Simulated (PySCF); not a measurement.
# How long does PBE0 take for C4H3BF2S2?

C4H3BF2S2 (SMILES FB(F)c1ccc(S)s1) has 12 atoms, and is taken here as neutral and with spin multiplicity 1. A TDDFT calculation at the PBE0/def2-SVPD level (224 basis functions) took 65 s in PySCF, on 1 thread of an Arm Neoverse N1.

Neighbour distances include: C–S 1.73 to 1.75 Å, B–F 1.32 Å, C–C 1.37 to 1.40 Å, B–C 1.53 Å. TDDFT calculations with polarisability, computed with PySCF 2.14.0 (with in-house routines). Settings: density fitting. Each run used 1 thread of an Arm Neoverse N1.
- revPBE (pcSseg-1, 182 functions; 3 singlets and 5 triplets; Tamm–Dancoff): 49 s; lowest singlet excitation 4.28 eV, HOMO–LUMO gap 3.26 eV
- PBE0 (def2-SVPD, 224 functions; 6 singlets and 2 triplets): 65 s; lowest singlet excitation 4.36 eV, HOMO–LUMO gap 4.95 eV

No cost ratio is given, since the runs differ in settings.

Times are wall-clock times, each measured once on a shared host, where other jobs can slow it. The results hold for the settings shown, and need not be converged.
